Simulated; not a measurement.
# Pb32Se31 at 2 levels of theory: results, times and hardware

The system is a supercell of composition Pb32Se31 with a charge of +2 per cell. A run at the HSE06 level (63 atoms, 1×1×1 shifted k mesh) took 56 s, on one NVIDIA GB200 GPU and 8 threads of an Arm Neoverse V2. Every run below took under a minute.

Cell: 63 atoms, edges of 12.200 Å, angles of 90°, 28.82 Å³ per atom. Single points with forces, populations and analysis of states, computed with an electronic-structure code. Settings: a 1×1×1 shifted k mesh; no spin polarisation; symmetry off. Hardware for each run: one NVIDIA GB200 GPU and 8 threads of an Arm Neoverse V2.
- r²SCAN (plane waves to 500 eV with PAW): 5.6 s; gap 0.85 eV, largest force 0.087 eV/Å
- HSE06 (plane waves to 420 eV with PAW): 56 s; gap 1.20 eV, largest force 0.042 eV/Å

No ratio is drawn from the two times, since the runs differ in settings.

The HSE06 run was launched with `dft run in.yaml --threads 8 --pin off --max-ram 118750MiB --runs-dir r --events-out ev --progress --plain --backend cuda --devices 0, --max-vram 170GiB`.

Times are wall-clock times, each measured once on a shared host, where other jobs can slow it. Other jobs may have used the GPU too. The times of the program are those of a development build of December 2026. Gaps lie between the cell's highest filled and lowest empty level on the k mesh. The results hold for the settings shown, and need not be converged.
